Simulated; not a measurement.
# What PBE and r²SCAN cost for Sn2SbBr

The system is a crystal of composition Sn2SbBr. A run at the r²SCAN level (4 atoms, 12×12×12 k mesh) took 82 s, on 1 thread of an Arm Neoverse V1. Every run below took under five minutes.

Cell: 4 atoms, space group R-3m, edges of 7.818 Å, angles of 33.5°, 32.38 Å³ per atom. Single points with forces and stress, computed with an electronic-structure code. Settings: a 12×12×12 k mesh; no spin polarisation. Hardware for each run: 1 thread of an Arm Neoverse V1.
- PBE (plane waves to 420 eV with PAW; also bands on a path, DOS, Bader charges, populations and fields on a grid): 3.0 min; no gap, pressure 0.0 GPa, largest force 0.003 eV/Å
- r²SCAN (plane waves to 500 eV with PAW): 82 s; no gap, pressure −0.8 GPa, largest force 0.095 eV/Å

No ratio is drawn from the two times, since the runs differ in settings.

The r²SCAN run was launched with `dft run input.yaml --threads 1 --pin off --max-ram 2560MiB --backend cpu --events-out ev --progress --plain --runs-dir out`.

Each time is the wall time of a single run on a shared host, where other jobs can slow it. The times of the program are those of a development build of December 2026. The results hold for the settings shown, and need not be converged.
